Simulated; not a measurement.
CH3BBrMg at 2 levels of theory: results, times and hardware

CH3BBrMg has 7 atoms, and is taken here as neutral and with spin multiplicity 2. A run at the r²SCAN-D4/def2-SVP level (93 basis functions) needed 4.5 s, on 2 threads of an Arm Neoverse V1. Every run below took under ten seconds.

Neighbour distances include: Mg–Br 2.98 Å, B–Br 2.02 Å, Mg–B 2.10 Å, B–C 1.59 Å. Single points, run with an electronic-structure code. Settings: unrestricted. Each run used 2 threads of an Arm Neoverse V1.

Method     Basis                    Energy (hartree)  Wall time  Notes
r²SCAN-D4  def2-SVP (93 functions)  −2838.45096       4.5 s      no search from other starts
HF         STO-3G (40 functions)    −2805.24006       0.29 s

No cost ratio is given, since the runs differ in settings. ⟨S²⟩ of the unrestricted determinant reaches 1.02, against 0.75 for a pure spin state.

The r²SCAN-D4/def2-SVP run was launched with:
    dft run input.yaml --threads 2 --pin off --max-ram 4350MiB --events-out events.jsonl --progress --plain --runs-dir runs

Each time is the wall time of a single run on a host shared with other jobs, which makes it rough. The times of the program are those of a development build of December 2026. Unless noted, its times include a search for a lower state from other starts. The results hold for the settings shown, and need not be converged.
